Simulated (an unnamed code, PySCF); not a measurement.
# Timings for C4H10O2S: KT3, MP2 and more

C4H10O2S (SMILES CCCS(C)(=O)=O) has 17 atoms, and is taken here as neutral and with spin multiplicity 1. A run at the MP2/def2-TZVPP level (368 basis functions) finished in the unnamed code, on 4 threads of an Arm Neoverse V2.

Neighbour distances: S–O 1.44 Å, C–S 1.77 to 1.79 Å, C–C 1.52 Å, C–H 1.09 Å. NMR calculations, computed with PySCF 2.14.0 (with in-house routines). Settings: pcSseg-2 (399 functions); density fitting. Each one ran with 2 threads of an Intel Xeon Platinum 8488C (Sapphire Rapids).

| Method | Mean C shielding (ppm) | Mean H shielding (ppm) | HOMO–LUMO gap (eV) | Wall time | Notes |
| --- | --- | --- | --- | --- | --- |
| KT3 | 148.6 | 29.54 | 6.25 | 57 s |  |
| B97-2 | 151.1 | 29.60 | 8.20 | 46 s |  |
| PBE0 | 151.6 | 29.49 | 8.44 | 50 s | also field gradients |
| ωB97X-D | 151.6 | 29.62 | 12.01 | 61 s |  |

At the same numerical settings on the same kind of machine, ωB97X-D took about 1.1 times as long as KT3. No ratio to KT3 is drawn for PBE0, since the runs differ in settings.

Another geometry was used too. Neighbour distances: S–O 1.47 Å, C–S 1.80 to 1.82 Å, C–C 1.52 to 1.53 Å, C–H 1.10 Å. Single points, run with the unnamed code. Each run used 4 threads of an Arm Neoverse V2.

| Method | Basis | Energy (hartree) | Correlation energy (hartree) | Notes |
| --- | --- | --- | --- | --- |
| MP2 | def2-TZVPP (368 functions) | −706.02932 | −1.37403 | 11 frozen orbitals |
| CCSD(T) | def2-SVP (152 functions) | −705.29678 | −1.19420 | 11 frozen orbitals |

Another geometry was used too. Neighbour distances: S–O 1.44 Å, C–S 1.82 to 1.83 Å, C–C 1.52 Å, C–H 1.08 to 1.09 Å. Single point, run with the unnamed code. Settings: def2-SVP (152 functions); no search from other starts; r²SCAN-D4 on 4 threads of an Arm Neoverse V2. Result: energy −706.47231 hartree.

The MP2/def2-TZVPP run was launched with `dft run input.yaml --threads 4 --pin off --max-ram 7830MiB --events-out events.jsonl --progress --plain --runs-dir runs`.

Each time is the wall time of a single run on a shared host, where other jobs can slow it. The results hold for the settings shown, and need not be converged.
